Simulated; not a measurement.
# Timings for Zr27CH4O55: PBE, HSE06 and more

The system is a slab of composition Zr27CH4O55. A run at the HSE06-D3(BJ) level (87 atoms, 1×1×1 k mesh) took 14 s, on one NVIDIA H100 GPU and 4 threads of an AMD EPYC 7R13 (Zen 3).

Cell: 87 atoms, edges of 10.798, 10.798 and 22.847 Å, angles of 90°, 90° and 60°. Single points, computed with an electronic-structure code. Settings: a 1×1×1 k mesh; no spin polarisation. Hardware for each run: one NVIDIA H100 GPU and 4 threads of an AMD EPYC 7R13 (Zen 3).

| Method | Basis | Gap (eV) | Largest force (eV/Å) | Wall time | Notes |
| --- | --- | --- | --- | --- | --- |
| PBE | PAW, 420 eV | 3.56 | 0.637 | 3.1 s | also forces |
| r²SCAN | PAW, 500 eV | 4.03 | 0.636 | 6.3 s | also forces |
| HSE06-D3(BJ) | PAW, 420 eV | 5.17 | – | 14 s |  |

No ratio to PBE is drawn for r²SCAN or HSE06-D3(BJ), since the runs differ in settings. The gap is 1.61 eV wider with HSE06-D3(BJ) than with PBE. The forces show that the atoms are well away from equilibrium.

Times are wall-clock times, each measured once on a shared host, where other jobs can slow it. Other jobs may have used the GPU too. The program was a development build of December 2026, and later builds may differ in speed. Gaps lie between the cell's highest filled and lowest empty level on the k mesh. Results belong to these settings; their convergence is not shown here.
